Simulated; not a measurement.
# C6H2N2O: results and run times by method

C6H2N2O (SMILES N#Cc1ccc(C#N)o1) has 11 atoms, and is taken here as neutral and with spin multiplicity 1. A run at the CCSD(T)/def2-SVP level (136 basis functions) took 2.3 min, on 2 threads of an AMD EPYC (Zen 3). Every run below took under five minutes.

Neighbour distances: C–O 1.35 Å, C–N 1.16 Å, C–C 1.37 to 1.42 Å, C–H 1.09 Å. Single points, computed with an electronic-structure code. Each one ran with 2 threads of an AMD EPYC (Zen 3).

| Method | Basis | Energy (hartree) | Correlation energy (hartree) | Wall time | Notes |
| --- | --- | --- | --- | --- | --- |
| MP2 | def2-TZVPP (307 functions) | −413.74351 | −1.51566 | 58 s | 9 frozen orbitals |
| CCSD(T) | def2-SVP (136 functions) | −413.07501 | −1.32134 | 2.3 min | 9 frozen orbitals |

No ratio is drawn from the two times, since the runs differ in settings.

Another geometry was used too. Neighbour distances: C–O 1.34 Å, C–N 1.15 Å, C–C 1.38 to 1.41 Å, C–H 1.07 Å. Single point, computed with an electronic-structure code. Settings: def2-SVP (136 functions); no search from other starts. r²SCAN-D4 took 7.5 s on 2 threads of an AMD EPYC (Zen 3). Result: energy −413.96144 hartree, HOMO–LUMO gap 3.83 eV.

The CCSD(T)/def2-SVP run was launched with `dft run input.yaml --threads 2 --pin off --max-ram 5220MiB --events-out events.jsonl --progress --plain --runs-dir runs`.

Times are wall-clock times, each measured once on a shared host, where other jobs can slow it. The times of the program are those of a development build of December 2026. Unless noted, its times include a search for a lower state from other starts. The results hold for the settings shown, and need not be converged.
